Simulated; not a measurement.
# How long does r²SCAN take for C2H3BSn?

C2H3BSn has 7 atoms, and is taken here as neutral and with spin multiplicity 1. A run at the r²SCAN-D4/def2-SVP level (83 basis functions) took 1.4 s, on 2 threads of an Arm Neoverse V2. Every run below took under ten seconds.

Neighbour distances include: Sn–C 2.06 Å, B–Sn 2.75 Å, C–C 1.29 Å, B–C 1.62 to 1.89 Å. Single points, computed with an electronic-structure code. Each one ran with 2 threads of an Arm Neoverse V2.
- r²SCAN-D4 (def2-SVP, 83 functions; no search from other starts; core potential): 1.4 s; energy −316.99596 hartree
- HF (STO-3G, 45 functions): 0.32 s; energy −6064.06906 hartree

No ratio is drawn from the two times, since the runs differ in settings.

The r²SCAN-D4/def2-SVP run was launched with `dft run input.yaml --threads 2 --pin off --max-ram 4350MiB --events-out events.jsonl --progress --plain --runs-dir runs`.

Each time is the wall time of a single run on a host shared with other jobs, which makes it rough. The program was a development build of December 2026, and later builds may differ in speed. Unless noted, its times include a search for a lower state from other starts. The results hold for the settings shown, and need not be converged.
